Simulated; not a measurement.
# How long does r²SCAN take for Cs2UO2Cl4?

The system is a crystal of composition Cs2UO2Cl4. A run at the r²SCAN level (9 atoms, 4×4×4 k mesh) needed 12 s, on 4 threads of an AMD EPYC 9R45 (Zen 5).

Cell: 9 atoms, space group C2/m, edges of 7.293, 7.293 and 5.971 Å, angles of 98.3°, 98.3° and 65.3°, 31.58 Å³ per atom. Single points with forces, stress and populations, run with an electronic-structure code. Settings: a 4×4×4 k mesh; no spin polarisation. Each run used 4 threads of an AMD EPYC 9R45 (Zen 5).
- LDA (plane waves to 420 eV with PAW): 2.6 s; gap 2.28 eV, pressure −3.2 GPa, largest force 0.664 eV/Å
- PBEsol (plane waves to 420 eV with PAW): 2.6 s; gap 2.32 eV, pressure −1.6 GPa, largest force 0.436 eV/Å
- r²SCAN (plane waves to 500 eV with PAW; also fields on a grid): 12 s; gap 2.57 eV, pressure −1.2 GPa, largest force 0.699 eV/Å

No ratio to LDA is drawn for r²SCAN, since the runs differ in settings.

The r²SCAN run was launched with `dft run input.yaml --threads 4 --pin off --max-ram 6144MiB --backend cpu --events-out ev --progress --plain --runs-dir out`.

Each time is the wall time of a single run on a shared host, where other jobs can slow it. The times of the program are those of a development build of December 2026. Gaps are read on the k mesh, which can miss the band edges. The results hold for the settings shown, and need not be converged.
